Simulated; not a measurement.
# Timings for AlSiPH5: r²SCAN, CCSD(T) and more

AlSiPH5 (SMILES [SiH3][Al+][PH2]) has 8 atoms, and is taken here with a charge of +1 and with spin multiplicity 1. A run at the CCSD(T)/def2-TZVP level (141 basis functions) needed 17 s, on 1 thread of an Intel Xeon at 2.5 GHz (Skylake/Cascade Lake). Every run below took under a minute.

Neighbour distances: Al–P 2.29 Å, Al–Si 2.47 Å, P–H 1.43 Å, Si–H 1.49 Å. Single points, run with an electronic-structure code. Each run used 1 thread of an Intel Xeon at 2.5 GHz (Skylake/Cascade Lake).

| Method | Basis | Energy (hartree) | Correlation energy (hartree) | HOMO–LUMO gap (eV) | Wall time | Notes |
| --- | --- | --- | --- | --- | --- | --- |
| PBE0 | def2-TZVPD (174 functions) | −875.66052 | – | 5.12 | 13 s | also forces |
| CCSD(T) | def2-TZVP (141 functions) | −874.66177 | −0.38615 | – | 17 s | 15 frozen orbitals |

No ratio is drawn from the two times, since the runs differ in settings.

Another geometry was used too. Neighbour distances: Al–P 2.29 Å, Al–Si 2.44 Å, P–H 1.43 Å, Si–H 1.48 Å. Single point, run with an electronic-structure code. Settings: def2-SVP (79 functions); no search from other starts. r²SCAN-D4 took 3.6 s on 1 thread of an Intel Xeon at 2.5 GHz (Skylake/Cascade Lake). Result: energy −875.63881 hartree, HOMO–LUMO gap 3.86 eV.

The CCSD(T)/def2-TZVP run was launched with `dft run input.yaml --threads 1 --pin off --max-ram 2610MiB --events-out events.jsonl --progress --plain --runs-dir runs`.

Each time is the wall time of a single run on a host shared with other jobs, which makes it rough. The times of the program are those of a development build of December 2026. Unless noted, its times include a search for a lower state from other starts. Results belong to these settings; their convergence is not shown here.
